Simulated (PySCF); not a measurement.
# The cost of calculations on C7H6

C7H6 (SMILES C#CC(C#C)C=C) has 13 atoms, and is taken here as neutral and with spin multiplicity 1. An NMR calculation at the PBE0/pcSseg-1 level (149 basis functions) took 12 s in PySCF, on 1 thread of an AMD EPYC 9R14 (Zen 4). Every run below took under a minute.

Neighbour distances: C–C 1.20 to 1.51 Å, C–H 1.05 to 1.10 Å. NMR calculations, run with PySCF 2.14.0 (with in-house routines). Settings: pcSseg-1 (149 functions); density fitting. Each run used 1 thread of an AMD EPYC 9R14 (Zen 4).
- BLYP: 16 s; mean C shielding 90.9 ppm, mean H shielding 27.93 ppm, HOMO–LUMO gap 5.33 eV
- PBE0 (also field gradients): 12 s; mean C shielding 97.5 ppm, mean H shielding 27.70 ppm, HOMO–LUMO gap 7.59 eV

No ratio is drawn from the two times, since the runs differ in settings.

Times are wall-clock times, each measured once on a shared host, where other jobs can slow it. Results belong to these settings; their convergence is not shown here.
